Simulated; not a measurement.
# Timings for CH3BFSn: HF and r²SCAN

CH3BFSn (SMILES FB[CH]=[SnH]) has 7 atoms, and is taken here as neutral and with spin multiplicity 2. A run at the r²SCAN-D4/def2-SVP level (83 basis functions) took 3.6 s, on 2 threads of an Arm Neoverse V2.

Neighbour distances include: Sn–C 2.18 Å, B–F 1.34 Å, B–C 1.52 Å, Sn–H 1.84 Å. Single points, computed with an electronic-structure code. Settings: unrestricted. Hardware for each run: 2 threads of an Arm Neoverse V2.
- r²SCAN-D4 (def2-SVP, 83 functions; no search from other starts; core potential): 3.6 s; energy −378.73635 hartree
- HF (STO-3G, 45 functions): 0.84 s; energy −6124.82050 hartree

No cost ratio is given, since the runs differ in settings. ⟨S²⟩ of the unrestricted determinant reaches 1.09, against 0.75 for a pure spin state.

The r²SCAN-D4/def2-SVP run was launched with `dft run input.yaml --threads 2 --pin off --max-ram 4350MiB --events-out events.jsonl --progress --plain --runs-dir runs`.

Each time is the wall time of a single run on a shared host, where other jobs can slow it. The program was a development build of December 2026, and later builds may differ in speed. Unless noted, its times include a search for a lower state from other starts. Results belong to these settings; their convergence is not shown here.
